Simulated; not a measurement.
# What HF and r²SCAN cost for InSi2H4

InSi2H4 (SMILES [SiH2]=[Si][InH2]) has 7 atoms, and is taken here as neutral and with spin multiplicity 2. A run at the r²SCAN-D4/def2-SVP level (82 basis functions) needed 2.4 s, on 1 thread of an AMD EPYC 9R45 (Zen 5). Every run below took under ten seconds.

Neighbour distances: In–Si 2.67 Å, Si–Si 2.26 Å, In–H 1.85 Å, Si–H 1.48 to 1.49 Å. Single points, run with an electronic-structure code. Settings: unrestricted. Hardware for each run: 1 thread of an AMD EPYC 9R45 (Zen 5).

| Method | Basis | Energy (hartree) | Wall time | Notes |
| --- | --- | --- | --- | --- |
| r²SCAN-D4 | def2-SVP (82 functions) | −771.23012 | 2.4 s | no search from other starts; core potential |
| HF | STO-3G (49 functions) | −6256.25020 | 1.3 s |  |

No cost ratio is given, since the runs differ in settings.

The r²SCAN-D4/def2-SVP run was launched with `dft run input.yaml --threads 1 --pin off --max-ram 2610MiB --events-out events.jsonl --progress --plain --runs-dir runs`.

Each time is the wall time of a single run on a shared host, where other jobs can slow it. The program was a development build of December 2026, and later builds may differ in speed. Unless noted, its times include a search for a lower state from other starts. Results belong to these settings; their convergence is not shown here.
